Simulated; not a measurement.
# CHOSi at 14 levels of theory: results, times and hardware

CHOSi has 4 atoms, and is taken here as neutral and with spin multiplicity 2. A run at the CCSD(T)/def2-QZVPP level (214 basis functions) took 17 s, on 4 threads of an AMD EPYC 9R45 (Zen 5). Every run below took under five minutes.

Neighbour distances: Si–O 1.86 Å, Si–C 1.75 Å, C–O 1.33 Å, C–H 1.09 Å. Single points, run with an electronic-structure code.

| Method | Basis | Energy (hartree) | Correlation energy (hartree) | Wall time | Hardware | Notes |
| --- | --- | --- | --- | --- | --- | --- |
| PBE | cc-pVDZ (51 functions) | −403.06110 | – | 1.5 s | 1 thread, Arm Neoverse V2 | unrestricted |
| revPBE | cc-pVDZ (51 functions) | −403.24479 | – | 1.5 s | 1 thread, Arm Neoverse V2 | unrestricted |
| r²SCAN | cc-pVDZ (51 functions) | −403.24408 | – | 2.5 s | 1 thread, Arm Neoverse V2 | unrestricted |
| HF | cc-pVDZ (51 functions) | −402.14905 | – | 0.66 s | 1 thread, Arm Neoverse V2 | unrestricted |
| B3LYP | cc-pVDZ (51 functions) | −403.34728 | – | 1.4 s | 1 thread, Arm Neoverse V2 | unrestricted |
| PBE0 | cc-pVDZ (51 functions) | −403.08158 | – | 1.5 s | 1 thread, Arm Neoverse V2 | unrestricted |
| ωB97M-V | cc-pVDZ (51 functions) | −403.28014 | – | 7.0 s | 1 thread, Arm Neoverse V2 | unrestricted |
| B2PLYP | cc-pVDZ (51 functions) | −403.10026 | – | 2.2 s | 1 thread, Arm Neoverse V2 | 7 frozen orbitals; unrestricted |
| MP2 | cc-pVDZ (51 functions) | −402.53328 | −0.38423 | 1.2 s | 1 thread, Arm Neoverse V2 | 7 frozen orbitals; unrestricted; also forces |
| RPA@PBE | cc-pVDZ (51 functions) | −402.73556 | −0.61534 | 2.5 s | 1 thread, Arm Neoverse V2 | 7 frozen orbitals; unrestricted |
| FIC-NEVPT4(SD)(9,6) | STO-3G (20 functions) | −397.47653 | – | 0.48 s | 1 thread, Arm Neoverse V2 | frozen core; restricted open-shell; no search from other starts |
| BCCD | cc-pVDZ (51 functions) | −402.55306 | −0.40402 | 3.7 s | 1 thread, Arm Neoverse V2 | 7 frozen orbitals; unrestricted |
| CCSD(T) | cc-pVDZ (51 functions) | −402.57099 | −0.42194 | 2.7 s | 1 thread, Arm Neoverse V2 | 7 frozen orbitals; unrestricted |
| CCSD(T) | def2-TZVPP (118 functions) | −402.71886 | −0.51587 | 8.5 s | 1 × NVIDIA H100 + 2 threads, AMD EPYC 7R13 (Zen 3) | 7 frozen orbitals; unrestricted |
| CCSD(T) | def2-QZVPP (214 functions) | −402.76503 | −0.54795 | 17 s | 4 threads, AMD EPYC 9R45 (Zen 5) | 7 frozen orbitals; unrestricted |
| CCSDT(Q) | cc-pVDZ (51 functions) | −402.57393 | −0.42488 | 62 s | 1 thread, Arm Neoverse V2 | 7 frozen orbitals; unrestricted |

No ratio to PBE/cc-pVDZ is drawn for the higher levels, because of different hardware or settings or searches for a lower state. CCSDT(Q)/cc-pVDZ lies 2.94 millihartree below CCSD(T)/cc-pVDZ.

The CCSD(T)/def2-QZVPP run was launched with `dft run in.yaml --threads 4 --pin off --events-out ev --progress --plain --max-ram 9574MiB`.

Times are wall-clock times, each measured once on a host shared with other jobs, which makes it rough. Other jobs may have used the GPU too. The times of the program are those of a development build of December 2026. Unless noted, its times include a search for a lower state from other starts. Results belong to these settings; their convergence is not shown here.
